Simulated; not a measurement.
How long does CCSD(T) take for CH5OSi?

CH5OSi has 8 atoms, and is taken here with a charge of −1 and with spin multiplicity 1. A run at the CCSD(T)/def2-TZVPPD level (210 basis functions) finished in 75 s, on 2 threads of an Intel Xeon Platinum 8175M (Skylake). Every run below took under five minutes.

Neighbour distances include: Si–C 1.95 Å, C–O 1.44 Å, Si–H 1.54 Å, O–H 0.97 Å. Single points, run with an electronic-structure code. Settings: def2-TZVPPD (210 functions). Hardware for each run: 2 threads of an Intel Xeon Platinum 8175M (Skylake).

Method     Energy (hartree)  Correlation energy (hartree)  HOMO–LUMO gap (eV)  Wall time  Notes
PBE-D4     −405.59151        –                             –                   3.5 s
r²SCAN-D4  −405.77969        –                             –                   6.0 s
B3LYP-D4   −405.91016        –                             –                   4.9 s
PBE0-D4    −405.62156        –                             4.18                6.0 s
ωB97M-V    −405.79684        –                             –                   14 s
CCSD(T)    −405.20783        −0.62537                      –                   75 s       7 frozen orbitals

On like hardware and at like settings, r²SCAN-D4 took about 1.7 times as long as PBE-D4, ωB97M-V about 4.0 times and CCSD(T) about 21 times.

The CCSD(T) run was launched with:
    dft run in.yaml --threads 2 --pin off --events-out ev --progress --plain --max-ram 4352MiB

Each time is the wall time of a single run on a shared host, where other jobs can slow it. The program was a development build of December 2026, and later builds may differ in speed. Unless noted, its times include a search for a lower state from other starts. The results hold for the settings shown, and need not be converged.
